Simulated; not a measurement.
# The cost of calculations on BGeSiH5

BGeSiH5 (SMILES [SiH2+][BH-]=[GeH2]) has 8 atoms, and is taken here as neutral and with spin multiplicity 1. A geometry optimisation at the PBE0-D4/def2-TZVP level (146 basis functions) finished in 86 s, on 2 threads of an Arm Neoverse V2.

Neighbour distances include: B–Ge 1.90 Å, B–Si 1.87 Å, Ge–H 1.54 Å, Si–H 1.48 Å. Single points, computed with an electronic-structure code. Each one ran with 2 threads of an Arm Neoverse V2.

| Method | Basis | Energy (hartree) | Wall time | Notes |
| --- | --- | --- | --- | --- |
| r²SCAN-D4 | def2-SVP (89 functions) | −2393.84551 | 1.4 s | no search from other starts |
| HF | STO-3G (37 functions) | −2364.50993 | 0.12 s |  |

No ratio is drawn from the two times, since the runs differ in settings.

Neighbour distances at the start include: B–Ge 1.94 Å, B–Si 1.89 Å, Ge–H 1.55 to 1.56 Å, Si–H 1.50 to 1.51 Å. Geometry optimisation, run with an electronic-structure code. Settings: def2-TZVP (146 functions). PBE0-D4 took 86 s on 2 threads of an Arm Neoverse V2. Result: energy −2393.87213 hartree, dipole 0.92 D.

The PBE0-D4/def2-TZVP run was launched with `dft run in.yaml --threads 2 --pin off --events-out ev --progress --plain --max-ram 4352MiB`.

Each time is the wall time of a single run on a shared host, where other jobs can slow it. The program was a development build of December 2026, and later builds may differ in speed. Unless noted, its times include a search for a lower state from other starts. The results hold for the settings shown, and need not be converged.
